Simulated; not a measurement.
# Timings for Ge3Si4: PBE and r²SCAN

The system is a crystal of composition Ge3Si4. A run at the r²SCAN level (14 atoms, 6×6×6 k mesh) took 1.9 min, on 1 thread of an Intel Xeon Platinum 8259CL (Cascade Lake). Every run below took under five minutes.

Cell: 14 atoms, space group R-3, edges of 6.836 Å, angles of 99.6°, 21.74 Å³ per atom. Single points with forces and stress, run with an electronic-structure code. Settings: no spin polarisation. Each run used 1 thread of an Intel Xeon Platinum 8259CL (Cascade Lake).

| Method | Basis | k mesh | Gap (eV) | Pressure (GPa) | Largest force (eV/Å) | Wall time |
| --- | --- | --- | --- | --- | --- | --- |
| PBE | PAW, 420 eV | 3×3×3 | 0.71 | −0.1 | 0.016 | 8.9 s |
| r²SCAN | PAW, 500 eV | 6×6×6 | 0.90 | −2.1 | 0.094 | 1.9 min |

No cost ratio is given, since the runs differ in settings.

The r²SCAN run was launched with `dft run input.yaml --threads 1 --pin off --max-ram 2560MiB --backend cpu --events-out ev --progress --plain --runs-dir out`.

Each time is the wall time of a single run on a host shared with other jobs, which makes it rough. The times of the program are those of a development build of December 2026. Gaps are read on the k mesh, which can miss the band edges. The results hold for the settings shown, and need not be converged.
